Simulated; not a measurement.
YCuS2 at 3 levels of theory: results, times and hardware

The system is a crystal of composition YCuS2. A run at the r²SCAN level (8 atoms, 6×6×4 k mesh) finished in 29 s, on 2 threads of an Arm Neoverse V2.

Cell: 8 atoms, space group Pmmn, edges of 3.949, 5.272 and 8.117 Å, angles of 90°, 21.12 Å³ per atom. Single points with forces, stress and bands on a path, run with an electronic-structure code. Settings: a 6×6×4 k mesh; no spin polarisation. Each run used 2 threads of an Arm Neoverse V2.

Method  Basis        Gap (eV)  Pressure (GPa)  Largest force (eV/Å)  Wall time
PBE     PAW, 420 eV  1.16      0.8             0.060                 16 s
r²SCAN  PAW, 500 eV  1.39      0.0             0.001                 29 s

No cost ratio is given, since the runs differ in settings.

Starting cell: 8 atoms, space group Pmmn, edges of 3.906, 5.239 and 7.638 Å, angles of 90°, 19.54 Å³ per atom. Relaxation of cell and atoms, run with an electronic-structure code. Settings: plane waves to 500 eV with PAW; a 6×4×4 k mesh; no spin polarisation. r²SCAN+rVV10 took 91 s on 4 threads of an Arm Neoverse V1. Result: relaxed volume 20.28 Å³/atom, gap 1.23 eV.

The r²SCAN run was launched with:
    dft run input.yaml --threads 2 --pin off --max-ram 3686MiB --backend cpu --events-out ev --progress --plain --runs-dir out

Times are wall-clock times, each measured once on a shared host, where other jobs can slow it. The times of the program are those of a development build of December 2026. Gaps are read on the k mesh, which can miss the band edges. Results belong to these settings; their convergence is not shown here.
